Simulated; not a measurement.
# The cost of calculations on C3H6FGaO

C3H6FGaO has 12 atoms, and is taken here as neutral and with spin multiplicity 1. A run at the CCSD(T)/def2-SVP level (132 basis functions) finished in 78 s, on 2 threads of an AMD EPYC (Zen 3). Every run below took under five minutes.

Neighbour distances include: Ga–O 1.82 Å, Ga–C 1.97 Å, C–F 1.35 Å, C–O 1.35 Å. Single points, computed with an electronic-structure code. Each one ran with 2 threads of an AMD EPYC (Zen 3).

| Method | Basis | Energy (hartree) | Correlation energy (hartree) | Wall time | Notes |
| --- | --- | --- | --- | --- | --- |
| MP2 | def2-TZVPP (287 functions) | −2215.95803 | −1.20611 | 24 s | 14 frozen orbitals |
| CCSD(T) | def2-SVP (132 functions) | −2215.20508 | −1.05059 | 78 s | 14 frozen orbitals |

No cost ratio is given, since the runs differ in settings.

Another geometry was used too. Neighbour distances include: Ga–O 1.74 Å, Ga–C 2.03 Å, C–F 1.35 Å, C–O 1.34 Å. Single point, run with an electronic-structure code. Settings: def2-SVP (132 functions); no search from other starts. r²SCAN-D4 took 5.7 s on 2 threads of an AMD EPYC (Zen 3). Result: energy −2217.19336 hartree, HOMO–LUMO gap 3.56 eV.

The CCSD(T)/def2-SVP run was launched with `dft run input.yaml --threads 2 --pin off --max-ram 5220MiB --events-out events.jsonl --progress --plain --runs-dir runs`.

Each time is the wall time of a single run on a host shared with other jobs, which makes it rough. The program was a development build of December 2026, and later builds may differ in speed. Unless noted, its times include a search for a lower state from other starts. Results belong to these settings; their convergence is not shown here.
